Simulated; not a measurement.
# YCI at 4 levels of theory: results, times and hardware

The system is a crystal of composition YCI. A run at the HSE06 level (6 atoms, 6×6×2 k mesh) finished in 3.3 min, on 2 threads of an Arm Neoverse V1. Every run below took under five minutes.

Cell: 6 atoms, space group C2/m, edges of 4.111, 4.111 and 10.472 Å, angles of 93.3°, 93.3° and 56.5°, 24.53 Å³ per atom. Single points with forces, stress and bands on a path, computed with an electronic-structure code. Settings: an 8×8×4 k mesh; no spin polarisation. Each one ran with 1 thread of an AMD EPYC 7R13 (Zen 3).

| Method | Basis | Gap (eV) | Pressure (GPa) | Largest force (eV/Å) | Wall time | Notes |
| --- | --- | --- | --- | --- | --- | --- |
| PBE | PAW, 420 eV | none | 1.2 | 0.130 | 37 s | also fields on a grid |
| r²SCAN | PAW, 500 eV | none | 0.9 | 0.021 | 51 s |  |

No ratio is drawn from the two times, since the runs differ in settings.

Starting cell: 6 atoms, space group C2/m, edges of 4.086, 4.086 and 10.383 Å, angles of 93.4°, 93.4° and 56.5°, 24.04 Å³ per atom. Relaxation of cell and atoms, run with an electronic-structure code. Settings: plane waves to 500 eV with PAW; an 8×8×2 k mesh; no spin polarisation. r²SCAN+rVV10 took 4.5 min on 1 thread of an AMD EPYC 7R13 (Zen 3). Result: relaxed volume 24.53 Å³/atom, no gap.

Another cell: 6 atoms, space group C2/m, edges of 4.087, 4.087 and 10.382 Å, angles of 93.3°, 93.3° and 56.4°, 24.01 Å³ per atom. Single point with forces and stress, run with an electronic-structure code. Settings: plane waves to 420 eV with PAW; a 6×6×2 k mesh; no spin polarisation. HSE06 took 3.3 min on 2 threads of an Arm Neoverse V1. Result: no gap, pressure 1.0 GPa, largest force 0.424 eV/Å.

The HSE06 run was launched with `dft run input.yaml --threads 2 --pin off --max-ram 5120MiB --backend cpu --events-out ev --progress --plain --runs-dir out`.

Times are wall-clock times, each measured once on a shared host, where other jobs can slow it. The program was a development build of December 2026, and later builds may differ in speed. The results hold for the settings shown, and need not be converged.
